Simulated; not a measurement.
# C2H4GaNS at 2 levels of theory: results, times and hardware

C2H4GaNS has 9 atoms, and is taken here with a charge of +1 and with spin multiplicity 2. A run at the BHLYP-D3(BJ)-ATM/def2-mTZVP level (127 basis functions) took 9.0 s, on 4 threads of an Arm Neoverse V1. Every run below took under ten seconds.

Neighbour distances include: Ga–S 2.44 Å, Ga–N 2.38 Å, C–S 1.87 Å, C–N 1.32 to 1.61 Å. The geometry need not be a minimum. Single point with forces, computed with an electronic-structure code. Settings: def2-mTZVP (127 functions); unrestricted; no search from other starts. BHLYP-D3(BJ)-ATM took 9.0 s on 4 threads of an Arm Neoverse V1. Result: energy −2455.94168 hartree.

Another geometry was used too. Neighbour distances include: Ga–S 2.46 Å, Ga–N 2.31 Å, C–S 1.78 Å, C–N 1.33 to 1.42 Å. The geometry need not be a minimum. Single point with forces, run with an electronic-structure code. Settings: ANO-RCC-VTZP (223 functions); unrestricted. LDA took 8.5 s on 4 threads of an Arm Neoverse V1. Result: energy −2470.55686 hartree.

The BHLYP-D3(BJ)-ATM/def2-mTZVP run was launched with `dft run in.yaml --threads 4 --pin off --events-out ev --progress --plain --max-ram 10444MiB`.

Times are wall-clock times, each measured once on a shared host, where other jobs can slow it. The program was a development build of December 2026, and later builds may differ in speed. Unless noted, its times include a search for a lower state from other starts. The results hold for the settings shown, and need not be converged.
